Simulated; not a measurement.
# Hf3TaSi4O16: results and run times by method

The system is a supercell of composition Hf3TaSi4O16 with a charge of −1 per cell. A run at the HSE06 level (24 atoms, 1×1×1 shifted k mesh) finished in 7.2 s, on one NVIDIA H100 GPU and 2 threads of an AMD EPYC 7R13 (Zen 3), building on an earlier run. Every run below took under ten seconds.

Cell: 24 atoms, edges of 6.647, 6.647 and 6.015 Å, angles of 90°, 11.07 Å³ per atom. Single points with forces, run with an electronic-structure code. Settings: a 1×1×1 shifted k mesh; no spin polarisation. Each one ran with one NVIDIA H100 GPU and 2 threads of an AMD EPYC 7R13 (Zen 3).
- PBE (plane waves to 550 eV with PAW (an earlier set)): 1.9 s; gap 0.24 eV, largest force 0.015 eV/Å
- r²SCAN (plane waves to 500 eV with PAW (an earlier set)): 2.3 s; gap 0.30 eV, largest force 0.556 eV/Å
- HSE06 (plane waves to 420 eV with PAW (an earlier set); started from an earlier run; also populations and analysis of states): 7.2 s; gap 0.93 eV, largest force 0.911 eV/Å

No ratio to PBE is drawn for r²SCAN or HSE06, since the runs differ in settings.

Each time is the wall time of a single run on a shared host, where other jobs can slow it. Other jobs may have used the GPU too. The program was a development build of December 2026, and later builds may differ in speed. Gaps lie between the cell's highest filled and lowest empty level on the k mesh. The 1×1×1 mesh is coarse, and a denser one would cost more. Results belong to these settings; their convergence is not shown here.
